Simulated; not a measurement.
# What PBE and HSE06 cost for Mg15NO16

The system is a supercell of composition Mg15NO16. A run at the HSE06 level (32 atoms, 1×1×1 shifted k mesh) needed 23 s, on 8 threads of an AMD EPYC 9R45 (Zen 5), building on an earlier run.

Cell: 32 atoms, edges of 7.369 Å, angles of 109.5°, 9.63 Å³ per atom. Single points with forces, run with an electronic-structure code. Settings: a 1×1×1 shifted k mesh; spin-polarised; total moment held. Each one ran with 8 threads of an AMD EPYC 9R45 (Zen 5).
- PBE (plane waves to 550 eV with PAW (an earlier set)): 2.2 s; gap 1.70 eV, largest force 0.030 eV/Å, net moment 1.00 μB
- r²SCAN (plane waves to 500 eV with PAW (an earlier set)): 3.7 s; gap 2.76 eV, largest force 0.266 eV/Å, net moment 1.00 μB
- HSE06 (plane waves to 420 eV with PAW (an earlier set); started from an earlier run; also populations, field gradients and analysis of states): 23 s; gap 4.10 eV, largest force 1.065 eV/Å, net moment 1.00 μB

No ratio to PBE is drawn for r²SCAN or HSE06, since the runs differ in settings.

The HSE06 run was launched with `dft run input.yaml --threads 8 --pin off --max-ram 19783MiB --backend cpu --events-out ev --progress --plain --runs-dir out`.

Each time is the wall time of a single run on a host shared with other jobs, which makes it rough. The program was a development build of December 2026, and later builds may differ in speed. With spin, its times can include a search for a lower state. Gaps lie between the cell's highest filled and lowest empty level on the k mesh. The 1×1×1 mesh is coarse, and a denser one would cost more. The results hold for the settings shown, and need not be converged.
